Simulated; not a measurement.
# Timings for BN2H: r²SCAN, CCSD(T) and more

BN2H has 4 atoms, and is taken here with a charge of +1 and with spin multiplicity 2. A run at the CCSD(T)/def2-TZVPP level (107 basis functions) finished in 14 s, on 2 threads of an AMD EPYC (Zen 3). Every run below took under a minute.

Neighbour distances: N–N 1.19 Å, B–N 1.49 Å, B–H 1.17 Å. Single points, run with an electronic-structure code. Settings: unrestricted. Each run used 2 threads of an AMD EPYC (Zen 3).
- PBE0 (def2-TZVPD, 120 functions; also forces): 4.8 s; energy −134.40813 hartree
- CCSD(T) (def2-TZVPP, 107 functions; 3 frozen orbitals): 14 s; energy −134.29400 hartree, correlation energy −0.46608 hartree

No ratio is drawn from the two times, since the runs differ in settings.

Another geometry was used too. Neighbour distances: N–N 1.18 Å, B–N 1.44 Å, B–H 1.16 Å. Single point, computed with an electronic-structure code. Settings: def2-SVP (47 functions); unrestricted; no search from other starts. r²SCAN-D4 took 1.9 s on 2 threads of an AMD EPYC (Zen 3). Result: energy −134.33165 hartree.

The CCSD(T)/def2-TZVPP run was launched with `dft run input.yaml --threads 2 --pin off --max-ram 4350MiB --events-out events.jsonl --progress --plain --runs-dir runs`.

Each time is the wall time of a single run on a shared host, where other jobs can slow it. The times of the program are those of a development build of December 2026. Unless noted, its times include a search for a lower state from other starts. Results belong to these settings; their convergence is not shown here.
